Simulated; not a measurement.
# How long does HSE06 take for MnGe63?

The system is a supercell of composition MnGe63 with a charge of +1 per cell. A run at the HSE06 level (64 atoms, 1×1×1 shifted k mesh) needed 1.8 min, on one NVIDIA H100 GPU and 11 threads of an AMD EPYC 7R13 (Zen 3). Every run below took under five minutes.

Cell: 64 atoms, edges of 11.351 Å, angles of 90°, 22.85 Å³ per atom. Single points with forces, populations and analysis of states, computed with an electronic-structure code. Settings: a 1×1×1 shifted k mesh; spin-polarised; symmetry off. Hardware for each run: one NVIDIA H100 GPU and 11 threads of an AMD EPYC 7R13 (Zen 3).

| Method | Basis | Gap (eV) | Largest force (eV/Å) | Net moment (μB) | Wall time | Notes |
| --- | --- | --- | --- | --- | --- | --- |
| r²SCAN | PAW, 500 eV | 0.07 | 0.475 | 4.00 | 12 s |  |
| HSE06 | PAW, 420 eV | – | 0.894 | – | 1.8 min | also fields on a grid |

No ratio is drawn from the two times, since the runs differ in settings. At one k point in this cell, the results of HSE06 may be off.

The HSE06 run was launched with `dft run in.yaml --threads 11 --pin off --max-ram 112100MiB --runs-dir r --events-out ev --progress --plain --backend cuda --devices 0, --max-vram 75GiB`.

Each time is the wall time of a single run on a host shared with other jobs, which makes it rough. Other jobs may have used the GPU too. The program was a development build of December 2026, and later builds may differ in speed. With spin, its times can include a search for a lower state. Gaps lie between the cell's highest filled and lowest empty level on the k mesh. The results hold for the settings shown, and need not be converged.
